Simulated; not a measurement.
What HF and r²SCAN cost for C5H6BNSi

C5H6BNSi (SMILES N#CC1=CB([SiH3])C=C1) has 14 atoms, and is taken here as neutral and with spin multiplicity 1. A run at the r²SCAN-D4/def2-SVP level (146 basis functions) finished in 3.6 s, on 2 threads of an Arm Neoverse V2. Every run below took under ten seconds.

Neighbour distances include: B–Si 1.97 Å, C–N 1.15 Å, C–C 1.34 to 1.49 Å, B–C 1.55 to 1.56 Å. Single points, run with an electronic-structure code. Hardware for each run: 2 threads of an Arm Neoverse V2.

Method     Basis                     Energy (hartree)  HOMO–LUMO gap (eV)  Wall time  Notes
r²SCAN-D4  def2-SVP (146 functions)  −562.65640        1.91                3.6 s      no search from other starts
HF         STO-3G (50 functions)     −554.13928        –                   0.26 s

No cost ratio is given, since the runs differ in settings.

The r²SCAN-D4/def2-SVP run was launched with:
    dft run input.yaml --threads 2 --pin off --max-ram 5220MiB --events-out events.jsonl --progress --plain --runs-dir runs

Times are wall-clock times, each measured once on a host shared with other jobs, which makes it rough. The program was a development build of December 2026, and later builds may differ in speed. Unless noted, its times include a search for a lower state from other starts. Results belong to these settings; their convergence is not shown here.
